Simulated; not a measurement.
# Timings for Si3NH6: r²SCAN, CCSD(T) and more

Si3NH6 (SMILES [NH+]1=[SiH][SiH2][SiH2]1) has 10 atoms, and is taken here with a charge of +1 and with spin multiplicity 1. A run at the CCSD(T)/def2-SVP level (98 basis functions) took 4.5 s, on 1 thread of an Intel Xeon 6975P-C (Granite Rapids).

Neighbour distances: Si–Si 2.37 to 2.38 Å, Si–N 1.68 to 1.83 Å, Si–H 1.48 Å, N–H 1.02 Å. Single points, computed with an electronic-structure code. Each run used 1 thread of an Intel Xeon 6975P-C (Granite Rapids).

| Method | Basis | Energy (hartree) | Correlation energy (hartree) | HOMO–LUMO gap (eV) | Wall time | Notes |
| --- | --- | --- | --- | --- | --- | --- |
| PBE0 | def2-TZVPD (220 functions) | −926.21381 | – | 5.31 | 8.7 s | also forces |
| MP2 | def2-TZVPP (241 functions) | −925.11786 | −0.54044 | – | 6.3 s | 16 frozen orbitals |
| CCSD(T) | def2-SVP (98 functions) | −924.70659 | −0.50830 | – | 4.5 s | 16 frozen orbitals |

No ratio to PBE0/def2-TZVPD is drawn for MP2/def2-TZVPP or CCSD(T)/def2-SVP, since the runs differ in settings.

Another geometry was used too. Neighbour distances: Si–Si 2.40 Å, Si–N 1.70 to 1.79 Å, Si–H 1.46 to 1.47 Å, N–H 1.01 Å. Single point, run with an electronic-structure code. Settings: def2-SVP (98 functions); no search from other starts. r²SCAN-D4 took 1.6 s on 1 thread of an Intel Xeon 6975P-C (Granite Rapids). Result: energy −926.15383 hartree, HOMO–LUMO gap 4.27 eV.

The CCSD(T)/def2-SVP run was launched with `dft run input.yaml --threads 1 --pin off --max-ram 2610MiB --events-out events.jsonl --progress --plain --runs-dir runs`.

Times are wall-clock times, each measured once on a shared host, where other jobs can slow it. The program was a development build of December 2026, and later builds may differ in speed. Unless noted, its times include a search for a lower state from other starts. Results belong to these settings; their convergence is not shown here.
